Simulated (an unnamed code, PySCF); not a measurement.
# The cost of calculations on C3H7BNP

C3H7BNP (SMILES CB(P)CC#N) has 13 atoms, and is taken here as neutral and with spin multiplicity 1. A run at the CCSD(T)/def2-SVP level (123 basis functions) needed 19 s in the unnamed code, on 2 threads of an AMD EPYC 7R43 (Zen 3).

Neighbour distances include: B–P 1.91 Å, C–N 1.16 Å, C–C 1.46 Å, B–C 1.57 to 1.60 Å. Single points, run with the unnamed code. Each run used 2 threads of an AMD EPYC 7R43 (Zen 3).
- MP2 (def2-TZVPP, 295 functions; 10 frozen orbitals): 13 s; energy −538.57413 hartree, correlation energy −0.93581 hartree
- CCSD(T) (def2-SVP, 123 functions; 10 frozen orbitals): 19 s; energy −538.15548 hartree, correlation energy −0.85451 hartree

No cost ratio is given, since the runs differ in settings.

Another geometry was used too. Neighbour distances include: B–P 1.88 Å, C–N 1.14 Å, C–C 1.44 Å, B–C 1.57 to 1.60 Å. TDDFT calculation with polarisability and fields on a grid, run with PySCF 2.14.0 (with in-house routines). Settings: def2-SVPD (180 functions); density fitting; PBE0 (6 singlets and 2 triplets). Result: lowest singlet excitation 5.03 eV, HOMO–LUMO gap 6.07 eV.

Neighbour distances include: B–P 1.88 Å, C–N 1.14 Å, C–C 1.44 Å, B–C 1.57 to 1.60 Å. Single point, computed with the unnamed code. Settings: def2-SVP (123 functions); no search from other starts. r²SCAN-D4 took 2.7 s on 2 threads of an AMD EPYC 7R43 (Zen 3). Result: energy −539.07255 hartree.

The CCSD(T)/def2-SVP run was launched with `dft run input.yaml --threads 2 --pin off --max-ram 4350MiB --events-out events.jsonl --progress --plain --runs-dir runs`.

Times are wall-clock times, each measured once on a host shared with other jobs, which makes it rough. The unnamed code was a development build of December 2026, and later builds may differ in speed. Unless noted, its times include a search for a lower state from other starts. The results hold for the settings shown, and need not be converged.
